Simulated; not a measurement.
# How long does RPA@PBE take for Ru5?

Ru5 has 5 atoms, and is taken here with a charge of −1 and with spin multiplicity 2. A run at the RPA@PBE/def2-TZVPD level (200 basis functions) needed 45 s, on 4 threads of an Arm Neoverse V2, building on an earlier run. Every run below took under five minutes.

Neighbour distances: Ru–Ru 2.30 to 3.29 Å. Single points, run with an electronic-structure code. Settings: unrestricted; no search from other starts. Each one ran with 4 threads of an Arm Neoverse V2.

| Method | Basis | Energy (hartree) | Correlation energy (hartree) | Wall time | Notes |
| --- | --- | --- | --- | --- | --- |
| PBE-D4 | def2-TZVPD (200 functions) | −474.77024 | – | 31 s | core potential; started from an earlier run |
| revPBE-D4 | def2-TZVPD (200 functions) | −474.94191 | – | 37 s | core potential; started from an earlier run |
| r²SCAN-D4 | def2-TZVPD (200 functions) | −474.76553 | – | 63 s | core potential; started from an earlier run; also forces |
| HF | STO-3G (135 functions) | −21988.64645 | – | 1.9 min |  |
| PBE0-D4 | def2-TZVPD (200 functions) | −474.41407 | – | 43 s | core potential; started from an earlier run |
| PBE-QIDH | def2-TZVPD (200 functions) | −473.79509 | – | 3.1 min | no frozen orbitals; core potential; started from an earlier run |
| MP2 | def2-TZVPD (200 functions) | −472.69517 | −2.25779 | 33 s | no frozen orbitals; core potential; started from an earlier run |
| RPA@PBE | def2-TZVPD (200 functions) | −473.60043 | −3.86326 | 45 s | no frozen orbitals; core potential; started from an earlier run |

No ratio to PBE-D4/def2-TZVPD is drawn for the higher levels, because of different settings or a start from an earlier run. The highest filled level lies above zero in at least one run, where the extra charge is then held only by the finite basis. ⟨S²⟩ of the unrestricted determinant reaches 11.16, against 0.75 for a pure spin state.

The RPA@PBE/def2-TZVPD run was launched with `dft run in.yaml --threads 4 --pin off --events-out ev --progress --plain --max-ram 4787MiB`.

Each time is the wall time of a single run on a host shared with other jobs, which makes it rough. The program was a development build of December 2026, and later builds may differ in speed. The results hold for the settings shown, and need not be converged.
